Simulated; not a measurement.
# Timings for C5H5BrO: HF and r²SCAN

C5H5BrO (SMILES CC=CC(Br)=C=O) has 12 atoms, and is taken here as neutral and with spin multiplicity 1. A run at the r²SCAN-D4/def2-SVP level (141 basis functions) took 2.1 s, on 4 threads of an Arm Neoverse V1. Every run below took under ten seconds.

Neighbour distances: C–Br 1.93 Å, C–O 1.16 Å, C–C 1.31 to 1.49 Å, C–H 1.08 to 1.09 Å. Single points, run with an electronic-structure code. Each one ran with 4 threads of an Arm Neoverse V1.

| Method | Basis | Energy (hartree) | Wall time | Notes |
| --- | --- | --- | --- | --- |
| r²SCAN-D4 | def2-SVP (141 functions) | −2842.19295 | 2.1 s | no search from other starts |
| HF | STO-3G (53 functions) | −2808.34265 | 0.22 s |  |

No ratio is drawn from the two times, since the runs differ in settings.

The r²SCAN-D4/def2-SVP run was launched with `dft run input.yaml --threads 4 --pin off --max-ram 7830MiB --events-out events.jsonl --progress --plain --runs-dir runs`.

Each time is the wall time of a single run on a shared host, where other jobs can slow it. The times of the program are those of a development build of December 2026. Unless noted, its times include a search for a lower state from other starts. Results belong to these settings; their convergence is not shown here.
